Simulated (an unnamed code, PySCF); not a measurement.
# The cost of calculations on WSF4

WSF4 has 6 atoms, and is taken here as neutral and with spin multiplicity 1. A run at the CCSD(T)/def2-TZVP level (201 basis functions) took 2.3 min in the unnamed code, on 4 threads of an Arm Neoverse V2, building on an earlier run.

Neighbour distances: W–S 2.11 Å, W–F 1.86 Å. Single points, computed with the unnamed code. Settings: def2-TZVP (201 functions); no search from other starts; core potential; started from an earlier run. Hardware for each run: 4 threads of an Arm Neoverse V2.

| Method | Energy (hartree) | Correlation energy (hartree) | HOMO–LUMO gap (eV) | Dipole (D) | Wall time | Notes |
| --- | --- | --- | --- | --- | --- | --- |
| BLYP-D4 | −865.12140 | – | 3.47 | – | 1.5 s |  |
| PBE-D4 | −864.64624 | – | 3.52 | – | 1.4 s |  |
| B97M-V | −864.88394 | – | 3.94 | – | 6.0 s |  |
| r²SCAN-D4 | −864.98897 | – | 3.88 | – | 3.2 s |  |
| PBE0-D4 | −864.58781 | – | 5.62 | 0.91 | 3.0 s | also forces |
| PBE-QIDH | −864.32115 | – | – | – | 3.9 s | 9 frozen orbitals |
| RPA@PBE | −864.28637 | −2.33855 | – | – | 3.9 s | 9 frozen orbitals |
| CCSD(T) | −863.71261 | −1.64227 | – | – | 2.3 min | 9 frozen orbitals |

No ratio to PBE-D4 is drawn for the higher levels, because of different settings or a start from an earlier run.

Another geometry was used too. Neighbour distances: W–S 2.09 Å, W–F 1.85 Å. Single point, computed with PySCF 2.14.0. Settings: def2-SVP (106 functions); core potential; MP2 (2 frozen orbitals). Result: energy −862.67442 hartree, correlation energy −1.27682 hartree.

The CCSD(T)/def2-TZVP run was launched with `dft run in.yaml --threads 4 --pin off --events-out ev --progress --plain --max-ram 4787MiB`.

Each time is the wall time of a single run on a host shared with other jobs, which makes it rough. The unnamed code was a development build of December 2026, and later builds may differ in speed. The results hold for the settings shown, and need not be converged.
